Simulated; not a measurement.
C2H6BrSi2 at 3 levels of theory: results, times and hardware

C2H6BrSi2 has 11 atoms, and is taken here with a charge of +1 and with spin multiplicity 1. A run at the CCSD(T)/def2-SVP level (126 basis functions) took 20 s, on 2 threads of an AMD EPYC 7R43 (Zen 3).

Neighbour distances include: Si–Br 2.45 Å, Si–Si 2.42 Å, Si–C 1.90 Å, Si–H 1.48 Å. Single points, computed with an electronic-structure code. Hardware for each run: 2 threads of an AMD EPYC 7R43 (Zen 3).

Method   Basis                       Energy (hartree)  Correlation energy (hartree)  HOMO–LUMO gap (eV)  Wall time  Notes
PBE0     def2-SVPD (177 functions)   −3231.55080       –                             7.21                9.3 s      also forces
MP2      def2-TZVPP (278 functions)  −3230.17861       −0.83652                      –                   13 s       21 frozen orbitals
CCSD(T)  def2-SVP (126 functions)    −3229.48345       −0.75523                      –                   20 s       21 frozen orbitals

No ratio to PBE0/def2-SVPD is drawn for MP2/def2-TZVPP or CCSD(T)/def2-SVP, since the runs differ in settings.

The CCSD(T)/def2-SVP run was launched with:
    dft run input.yaml --threads 2 --pin off --max-ram 4350MiB --events-out events.jsonl --progress --plain --runs-dir runs

Each time is the wall time of a single run on a host shared with other jobs, which makes it rough. The program was a development build of December 2026, and later builds may differ in speed. Unless noted, its times include a search for a lower state from other starts. Results belong to these settings; their convergence is not shown here.
